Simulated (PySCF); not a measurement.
# C4H2F5N at 3 levels of theory: results, times and hardware

C4H2F5N (SMILES N#CCC(F)(F)C(F)(F)F) has 12 atoms, and is taken here as neutral and with spin multiplicity 1. An NMR calculation at the PBE0/pcSseg-1 level (180 basis functions) needed 19 s in PySCF, on 1 thread of an Intel Xeon 6975P-C (Granite Rapids). Every run below took under five minutes.

Neighbour distances: C–F 1.33 to 1.36 Å, C–N 1.14 Å, C–C 1.45 to 1.55 Å, C–H 1.09 to 1.10 Å. NMR calculations, computed with PySCF 2.14.0 (with in-house routines). Settings: density fitting. Each one ran with 1 thread of an Intel Xeon 6975P-C (Granite Rapids).
- OLYP (cc-pVDZ, 150 functions; also field gradients): 24 s; mean C shielding 101.8 ppm, mean H shielding 28.92 ppm, HOMO–LUMO gap 7.61 eV
- HSE06 (ANO-RCC-VDZP, 150 functions): 92 s; mean C shielding 93.7 ppm, mean H shielding 28.64 ppm, HOMO–LUMO gap 9.17 eV
- PBE0 (pcSseg-1, 180 functions; also field gradients): 19 s; mean C shielding 89.7 ppm, mean H shielding 28.58 ppm, HOMO–LUMO gap 10.16 eV

No ratio to OLYP/cc-pVDZ is drawn for HSE06/ANO-RCC-VDZP or PBE0/pcSseg-1, since the runs differ in settings.

Times are wall-clock times, each measured once on a host shared with other jobs, which makes it rough. The results hold for the settings shown, and need not be converged.
